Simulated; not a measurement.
# The cost of calculations on C17H9F6N3

C17H9F6N3 has 35 atoms, and is taken here with a charge of −1 and with spin multiplicity 2. A run at the PBE0-D4/def2-TZVP level (860 basis functions) finished in 16 s, on one NVIDIA H100 GPU and 2 threads of an AMD EPYC 7R13 (Zen 3).

Neighbour distances: C–F 1.35 to 1.36 Å, C–N 1.33 to 1.35 Å, C–C 1.40 to 1.52 Å, C–H 1.10 Å. Single points, computed with an electronic-structure code. Settings: def2-TZVP (860 functions); unrestricted; no search from other starts; density fitting. Each one ran with one NVIDIA H100 GPU and 2 threads of an AMD EPYC 7R13 (Zen 3).

| Method | Energy (hartree) | Wall time | Notes |
| --- | --- | --- | --- |
| PBE-D4 | −1415.69112 | 9.5 s | started from an earlier run |
| PBE0-D4 | −1415.70918 | 16 s |  |

No cost ratio is given, since the runs differ in settings. The highest filled level lies above zero in at least one run, where the extra charge is then held only by the finite basis.

The PBE0-D4 run was launched with `dft run in.yaml --threads 2 --pin off --events-out ev --progress --plain --max-ram 32768MiB --backend cuda --devices 0, --max-vram 18GiB`.

Times are wall-clock times, each measured once on a shared host, where other jobs can slow it. Other jobs may have used the GPU too. The program was a development build of December 2026, and later builds may differ in speed. The results hold for the settings shown, and need not be converged.
